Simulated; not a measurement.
How long does HSE06 take for Ga2Si126?

The system is a supercell of composition Ga2Si126. A run at the HSE06 level (128 atoms, 1×1×1 shifted k mesh) needed 1.9 min, on one NVIDIA H100 GPU and 4 threads of an AMD EPYC 7R13 (Zen 3), building on an earlier run. Every run below took under five minutes.

Cell: 128 atoms, edges of 15.471 Å, angles of 60°, 20.46 Å³ per atom. Single points with forces, computed with an electronic-structure code. Settings: spin-polarised; total moment held. Each run used one NVIDIA H100 GPU and 4 threads of an AMD EPYC 7R13 (Zen 3).

Method  Basis                         k mesh         Gap (eV)  Largest force (eV/Å)  Net moment (μB)  Wall time  Notes
PBE     PAW (an earlier set), 420 eV  2×2×2 shifted  none      0.211                 2.00             53 s       started from an earlier run; also populations, field gradients and analysis of states
r²SCAN  PAW (an earlier set), 500 eV  2×2×2 shifted  none      0.200                 2.00             23 s
HSE06   PAW (an earlier set), 420 eV  1×1×1 shifted  –         0.120                 –                1.9 min    started from an earlier run; also populations, field gradients and analysis of states

No ratio to PBE is drawn for r²SCAN or HSE06, since the runs differ in settings. At one k point in this cell, the results of HSE06 may be off.

Each time is the wall time of a single run on a host shared with other jobs, which makes it rough. Other jobs may have used the GPU too. The times of the program are those of a development build of December 2026. With spin, its times can include a search for a lower state. The results hold for the settings shown, and need not be converged.
